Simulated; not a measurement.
# How long does HSE06 take for W23BiSe47?

The system is a supercell of composition W23BiSe47 with a charge of −1 per cell. A run at the HSE06 level (71 atoms, 1×1×1 shifted k mesh) needed 2.6 min, on one NVIDIA H100 GPU and 4 threads of an AMD EPYC 7R13 (Zen 3), building on an earlier run.

Cell: 71 atoms, edges of 11.258, 11.258 and 12.826 Å, angles of 90°, 90° and 120°, 19.83 Å³ per atom. Single points with forces, run with an electronic-structure code. Settings: spin-polarised; total moment held. Each run used one NVIDIA H100 GPU and 4 threads of an AMD EPYC 7R13 (Zen 3).

| Method | Basis | k mesh | Gap (eV) | Largest force (eV/Å) | Net moment (μB) | Wall time | Notes |
| --- | --- | --- | --- | --- | --- | --- | --- |
| PBE | PAW (an earlier set), 420 eV | 2×2×2 shifted | none | 0.193 | 2.00 | 46 s | started from an earlier run; also populations, field gradients and analysis of states |
| r²SCAN | PAW (an earlier set), 500 eV | 2×2×2 shifted | none | 0.475 | 2.00 | 21 s |  |
| HSE06 | PAW (an earlier set), 420 eV | 1×1×1 shifted | – | 0.602 | – | 2.6 min | started from an earlier run; also populations, field gradients and analysis of states |

No ratio to PBE is drawn for r²SCAN or HSE06, since the runs differ in settings. At one k point in this cell, the results of HSE06 may be off.

Each time is the wall time of a single run on a shared host, where other jobs can slow it. Other jobs may have used the GPU too. The program was a development build of December 2026, and later builds may differ in speed. With spin, its times can include a search for a lower state. Results belong to these settings; their convergence is not shown here.
